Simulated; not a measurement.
# The cost of calculations on Sn9O

Sn9O has 10 atoms, and is taken here as neutral and with spin multiplicity 1. A run at the MP2/def2-SVP level (248 basis functions) finished in 9.0 s, on 4 threads of an AMD EPYC 9R45 (Zen 5), building on an earlier run. Every run below took under a minute.

Neighbour distances: Sn–Sn 2.92 to 3.35 Å, Sn–O 2.00 to 2.07 Å. Single points, computed with an electronic-structure code. Settings: def2-SVP (248 functions); no search from other starts; core potential; started from an earlier run. Each one ran with 4 threads of an AMD EPYC 9R45 (Zen 5).

| Method | Energy (hartree) | Correlation energy (hartree) | HOMO–LUMO gap (eV) | Dipole (D) | Wall time | Notes |
| --- | --- | --- | --- | --- | --- | --- |
| PBE-D4 | −2004.23657 | – | 0.88 | – | 3.0 s |  |
| r²SCAN-D4 | −2004.95093 | – | 1.06 | – | 7.0 s |  |
| PBE0-D4 | −2004.26709 | – | 2.10 | 2.04 | 12 s | also forces |
| MP2 | −1996.36799 | −1.16825 | – | – | 9.0 s | 37 frozen orbitals |

No ratio to PBE-D4 is drawn for r²SCAN-D4, PBE0-D4 or MP2, because of different settings or a start from an earlier run.

The MP2 run was launched with `dft run in.yaml --threads 4 --pin off --events-out ev --progress --plain --max-ram 6963MiB`.

Each time is the wall time of a single run on a shared host, where other jobs can slow it. The times of the program are those of a development build of December 2026. The results hold for the settings shown, and need not be converged.
